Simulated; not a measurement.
# CH3AlSi: results and run times by method

CH3AlSi (SMILES [CH]1=[Si+][AlH2-]1) has 6 atoms, and is taken here as neutral and with spin multiplicity 3, which need not be its ground state. A run at the PBE0/def2-TZVPD level (150 basis functions) took 44 s, on 2 threads of an AMD EPYC (Zen 3). Every run below took under a minute.

Neighbour distances include: Al–Si 2.49 Å, Si–C 1.87 Å, Al–C 2.02 Å, Al–H 1.57 Å. Single points, run with an electronic-structure code. Settings: unrestricted. Each one ran with 2 threads of an AMD EPYC (Zen 3).

| Method | Basis | Energy (hartree) | Wall time | Notes |
| --- | --- | --- | --- | --- |
| r²SCAN-D4 | def2-SVP (65 functions) | −571.39613 | 7.0 s | no search from other starts |
| HF | STO-3G (26 functions) | −563.58267 | 1.5 s |  |

No cost ratio is given, since the runs differ in settings.

Another geometry was used too. Neighbour distances include: Al–Si 2.86 Å, Si–C 1.69 Å, Al–C 1.94 Å, Al–H 1.58 Å. Single point, run with an electronic-structure code. Settings: def2-TZVPD (150 functions); unrestricted. PBE0 took 44 s on 2 threads of an AMD EPYC (Zen 3). Result: energy −571.39218 hartree.

The PBE0/def2-TZVPD run was launched with `dft run input.yaml --threads 2 --pin off --max-ram 4350MiB --events-out events.jsonl --progress --plain --runs-dir runs`.

Each time is the wall time of a single run on a shared host, where other jobs can slow it. The times of the program are those of a development build of December 2026. Unless noted, its times include a search for a lower state from other starts. Results belong to these settings; their convergence is not shown here.
